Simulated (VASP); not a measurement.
# Timings for RaPd2: LDA, r²SCAN and more

The system is a crystal of composition RaPd2. A run at the r²SCAN level (3 atoms, 8×8×8 k mesh) took 3.1 min in VASP, with 1 MPI rank on an Intel Xeon. Every run below took under five minutes.

Cell: 3 atoms, space group P6/mmm, edges of 4.559, 4.559 and 4.618 Å, angles of 90°, 90° and 120°, 27.71 Å³ per atom. Single points with forces and stress, computed with VASP 6.6.1. Settings: an 8×8×8 k mesh; no spin polarisation. Hardware for each run: 1 MPI rank on an Intel Xeon.

| Method | Basis | Gap (eV) | Pressure (GPa) | Wall time | Notes |
| --- | --- | --- | --- | --- | --- |
| LDA | PAW (Pd, Ra_sv), 500 eV | none | −5.7 | 66 s | also fields on a grid |
| PBEsol | PAW (Pd, Ra_sv), 500 eV | none | −3.6 | 88 s | also fields on a grid |
| r²SCAN | PAW (Pd, Ra_sv), 550 eV | none | −1.2 | 3.1 min |  |

No ratio to LDA is drawn for r²SCAN, since the runs differ in settings. The time of r²SCAN includes a first step with PBE, which took 44 s.

Each step of the r²SCAN run was launched with `mpirun -np 1 vasp_std > vasp.out`.

Each time is the wall time of a single run on a shared host, where other jobs can slow it. Results belong to these settings; their convergence is not shown here.
